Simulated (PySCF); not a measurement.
# The cost of calculations on C8H20P

C8H20P (SMILES CCC[PH+](C)C(C)(C)C) has 29 atoms, and is taken here with a charge of +1 and with spin multiplicity 1. An NMR calculation at the PBE0/pcSseg-1 level (260 basis functions) needed 66 s in PySCF, on 1 thread of an Arm Neoverse V2. Every run below took under five minutes.

Neighbour distances: C–P 1.80 to 1.84 Å, C–C 1.52 to 1.53 Å, P–H 1.41 Å, C–H 1.10 Å. NMR calculations, computed with PySCF 2.14.0 (with in-house routines). Settings: pcSseg-1 (260 functions); density fitting. Hardware for each run: 1 thread of an Arm Neoverse V2.
- B97-2: 66 s; mean C shielding 164.1 ppm, mean H shielding 29.66 ppm, HOMO–LUMO gap 9.29 eV
- PBE0 (continuum solvent, tetrahydrofuran): 66 s; mean C shielding 165.3 ppm, mean H shielding 29.56 ppm, HOMO–LUMO gap 9.76 eV

No cost ratio is given, since the runs differ in settings.

Times are wall-clock times, each measured once on a shared host, where other jobs can slow it. The results hold for the settings shown, and need not be converged.
